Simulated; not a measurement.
# How long does r²SCAN take for ScGaS3?

The system is a crystal of composition ScGaS3. A relaxation of cell and atoms at the r²SCAN+rVV10 level (10 atoms, 4×4×4 k mesh) needed 20 s, on 4 threads of an Arm Neoverse V2. Every run below took under a minute.

Starting cell: 10 atoms, space group Pm-3m, edges of 6.504 Å, angles of 60°, 19.45 Å³ per atom. Relaxation of cell and atoms, run with an electronic-structure code. Settings: plane waves to 500 eV with PAW; a 4×4×4 k mesh; no spin polarisation. r²SCAN+rVV10 took 20 s on 4 threads of an Arm Neoverse V2. Result: relaxed volume 19.70 Å³/atom, no gap.

Starting cell: 10 atoms, space group Fm-3m, edges of 6.957 Å, angles of 60°, 23.81 Å³ per atom. Relaxation of cell and atoms, run with an electronic-structure code. Settings: plane waves to 420 eV with PAW; a 4×4×4 k mesh; no spin polarisation. PBEsol took 8.9 s on 4 threads of an Arm Neoverse V2. Result: relaxed volume 19.45 Å³/atom, no gap.

The r²SCAN+rVV10 run was launched with `dft run input.yaml --threads 4 --pin off --max-ram 4608MiB --backend cpu --events-out ev --progress --plain --runs-dir out`.

Times are wall-clock times, each measured once on a shared host, where other jobs can slow it. The times of the program are those of a development build of December 2026. Results belong to these settings; their convergence is not shown here.
